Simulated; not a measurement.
# Timings for CsCl: PBEsol and r²SCAN

The system is a crystal of composition CsCl. A relaxation of cell and atoms at the r²SCAN level (4 atoms, 6×6×6 k mesh) took 6.8 min, on 1 thread of an Arm Neoverse V1. Every run below took under ten minutes.

Starting cell: 4 atoms, space group R-3m, edges of 10.628 Å, angles of 21.9°, 36.72 Å³ per atom. Relaxation of cell and atoms, run with an electronic-structure code. Settings: plane waves to 500 eV with PAW; a 6×6×6 k mesh; no spin polarisation. r²SCAN took 6.8 min on 1 thread of an Arm Neoverse V1. Result: relaxed volume 67.34 Å³/atom, gap 4.89 eV.

Starting cell: 6 atoms, space group P3_221, edges of 4.821, 4.821 and 10.604 Å, angles of 90°, 90° and 120°, 35.57 Å³ per atom. Relaxation of cell and atoms, computed with an electronic-structure code. Further output: fields on a grid. Settings: plane waves to 420 eV with PAW; a 6×6×2 k mesh; no spin polarisation. PBEsol took 27 s on 2 threads of an Arm Neoverse V2. Result: relaxed volume 40.96 Å³/atom, gap 4.89 eV.

The r²SCAN run was launched with `dft run input.yaml --threads 1 --pin off --max-ram 2560MiB --backend cpu --events-out ev --progress --plain --runs-dir out`.

Times are wall-clock times, each measured once on a host shared with other jobs, which makes it rough. The times of the program are those of a development build of December 2026. Gaps are read on the k mesh, which can miss the band edges. The results hold for the settings shown, and need not be converged.
